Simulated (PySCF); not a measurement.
# How long does PBE0 take for Al2NH8O5?

Al2NH8O5 has 16 atoms, and is taken here with a charge of +1 and with spin multiplicity 1. An NMR calculation at the PBE0/pcSseg-1 level (190 basis functions) finished in 61 s in PySCF, on 1 thread of an Arm Neoverse N1. Every run below took under five minutes.

Neighbour distances include: Al–Al 2.62 Å, Al–O 1.66 to 1.89 Å, Al–N 1.92 Å, O–H 0.95 to 0.96 Å. TDDFT calculation with polarisability, computed with PySCF 2.14.0 (with in-house routines). Settings: STO-3G (56 functions); density fitting. BHandHLYP (3 singlets) took 8.1 s on 1 thread of an Arm Neoverse N1. Result: lowest singlet excitation 7.39 eV, HOMO–LUMO gap 10.07 eV.

The geometry is the same as above. NMR calculation with field gradients and fields on a grid, computed with PySCF 2.14.0 (with in-house routines). Settings: pcSseg-1 (190 functions); density fitting. PBE0 took 61 s on 1 thread of an Arm Neoverse N1. Result: mean H shielding 28.56 ppm, HOMO–LUMO gap 7.71 eV.

Each time is the wall time of a single run on a host shared with other jobs, which makes it rough. The results hold for the settings shown, and need not be converged.
